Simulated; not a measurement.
Timings for BSnSiCl: HF and r²SCAN

BSnSiCl (SMILES ClB=[Si]=[Sn]) has 4 atoms, and is taken here as neutral and with spin multiplicity 1. A run at the r²SCAN-D4/def2-SVP level (76 basis functions) needed 1.4 s, on 1 thread of an Intel Xeon 6975P-C (Granite Rapids). Every run below took under ten seconds.

Neighbour distances: Sn–Si 2.35 Å, B–Cl 1.66 Å, B–Si 1.81 Å. Single points, computed with an electronic-structure code. Each run used 1 thread of an Intel Xeon 6975P-C (Granite Rapids).

Method     Basis                    Energy (hartree)  HOMO–LUMO gap (eV)  Wall time  Notes
r²SCAN-D4  def2-SVP (76 functions)  −988.55437        1.71                1.4 s      no search from other starts; core potential
HF         STO-3G (50 functions)    −6727.66165       –                   7.5 s

No cost ratio is given, since the runs differ in settings.

The r²SCAN-D4/def2-SVP run was launched with:
    dft run input.yaml --threads 1 --pin off --max-ram 2610MiB --events-out events.jsonl --progress --plain --runs-dir runs

Times are wall-clock times, each measured once on a shared host, where other jobs can slow it. The program was a development build of December 2026, and later builds may differ in speed. Unless noted, its times include a search for a lower state from other starts. Results belong to these settings; their convergence is not shown here.
